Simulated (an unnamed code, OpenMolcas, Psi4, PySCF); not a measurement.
# CCl2FNSi at 17 levels of theory: results, times and hardware

CCl2FNSi (SMILES N#C[Si](F)(Cl)Cl) has 6 atoms, and is taken here as neutral and with spin multiplicity 1. A run at the CCSD(T)/cc-pVDZ level (96 basis functions) took 37 s in the unnamed code, on 1 thread of an Arm Neoverse V1.

Neighbour distances: Si–Cl 2.01 Å, Si–F 1.57 Å, Si–C 1.83 Å, C–N 1.15 Å. Single points, computed with the unnamed code. Settings: cc-pVDZ (96 functions). Each run used 1 thread of an Arm Neoverse V1.

| Method | Energy (hartree) | Correlation energy (hartree) | HOMO–LUMO gap (eV) | Wall time | Notes |
| --- | --- | --- | --- | --- | --- |
| BLYP | −1402.70492 | – | 6.44 | 9.9 s |  |
| revPBE | −1402.45565 | – | 6.48 | 9.9 s |  |
| r²SCAN | −1402.57661 | – | 7.01 | 23 s |  |
| HF | −1399.86531 | – | 16.01 | 5.1 s |  |
| B3LYP | −1402.78992 | – | 8.36 | 14 s |  |
| PBE0 | −1402.12599 | – | 8.84 | 14 s |  |
| ωB97M-V | −1402.65677 | – | 13.29 | 97 s |  |
| PBE-QIDH | −1401.76585 | – | – | 22 s | 18 frozen orbitals |
| MP2 | −1400.67910 | −0.81380 | – | 6.3 s | 18 frozen orbitals |
| RPA@PBE0 | −1400.94936 | −1.11061 | – | 22 s | 18 frozen orbitals |
| CCSD(T) | −1400.73191 | −0.86660 | – | 37 s | 18 frozen orbitals |

On like hardware and at like settings, r²SCAN took about 2.3 times as long as BLYP, ωB97M-V about 9.7 times and RPA@PBE0 about 2.2 times. No ratio to BLYP is drawn for some of the others, because of different settings or possibly different loads on the hosts. MP2 gives 94 % of the correlation energy of CCSD(T).

The geometry is the same as above. Single points, run with Psi4 1.11. Settings: cc-pVDZ (96 functions).

| Method | Energy (hartree) | Correlation energy (hartree) | HOMO–LUMO gap (eV) | Dipole (D) | Hardware | Notes |
| --- | --- | --- | --- | --- | --- | --- |
| SVWN5 | −1397.21511 | – | 6.33 | 2.07 | 1 thread, Intel Xeon Platinum 8259CL (Cascade Lake) |  |
| HF | −1399.86531 | – | 16.01 | 2.09 | 1 thread, Intel Xeon Platinum 8259CL (Cascade Lake) |  |
| TPSSh | −1402.79283 | – | 7.63 | 2.04 | 1 thread, Intel Xeon Platinum 8259CL (Cascade Lake) |  |
| B2PLYP | −1402.18371 | – | – | – | 1 thread, Intel Xeon Platinum 8259CL (Cascade Lake) | 18 frozen orbitals; density fitting for correlation |
| MP2 | −1400.67910 | −0.81380 | – | – | 1 thread, Intel Xeon Platinum 8259CL (Cascade Lake) | 18 frozen orbitals |
| MP3 | −1400.69753 | −0.83222 | – | – | 1 thread, Intel Xeon Platinum 8259CL (Cascade Lake) | 18 frozen orbitals |
| CCSD(T) | −1400.73191 | −0.86660 | – | – | 1 thread, AMD EPYC 7R43 (Zen 3) | 18 frozen orbitals |

MP2 gives 94 % of the correlation energy of CCSD(T).

The geometry is the same as above. Single points, computed with OpenMolcas 26.06. Settings: cc-pVDZ (96 functions). Hardware for each run: 1 thread of an AMD EPYC 7R43 (Zen 3).

| Method | Energy (hartree) | Correlation energy (hartree) | HOMO–LUMO gap (eV) | Dipole (D) | Notes |
| --- | --- | --- | --- | --- | --- |
| PBE | −1402.02056 | – | 6.44 | 2.02 | also forces |
| r²SCAN | −1402.57656 | – | 7.01 | 2.05 | also forces |
| HF | −1399.86531 | – | 16.01 | 2.09 | also forces |
| PBE0 | −1402.12599 | – | 8.84 | 2.03 | also forces |
| B2PLYP | −1402.18360 | – | – | – | 18 frozen orbitals |
| MP2 | −1400.67910 | −0.81380 | – | – | 18 frozen orbitals |
| CCSD(T) | −1400.73191 | −0.86660 | – | – | 18 frozen orbitals; Cholesky decomposition |

The geometry is the same as above. Single points with forces, run with PySCF 2.14.0. Hardware for each run: 1 thread of an Intel Xeon Platinum 8375C (Ice Lake).

| Method | Basis | Energy (hartree) | Correlation energy (hartree) | HOMO–LUMO gap (eV) | Dipole (D) | Notes |
| --- | --- | --- | --- | --- | --- | --- |
| PBE | def2-SVPD (141 functions) | −1401.51284 | – | 6.34 | 2.25 |  |
| TPSS | def2-SVP (96 functions) | −1402.29360 | – | 6.71 | 2.08 |  |
| HF | def2-SVP (96 functions) | −1399.31825 | – | 16.06 | 2.14 |  |
| PBE0 | def2-SVP (96 functions) | −1401.58687 | – | 8.84 | 2.10 |  |
| MP2 | pcseg-1 (96 functions) | −1400.51223 | −0.80424 | – | – | 18 frozen orbitals |

The CCSD(T)/cc-pVDZ (unnamed code) run was launched with `dft run in.yaml --threads 1 --pin off --max-ram 3480MiB --events-out events.jsonl --progress --plain --runs-dir runs`.

Times are wall-clock times, each measured once on a host shared with other jobs, which makes it rough. The unnamed code was a development build of December 2026, and later builds may differ in speed. Unless noted, its times include a search for a lower state from other starts. The results hold for the settings shown, and need not be converged.
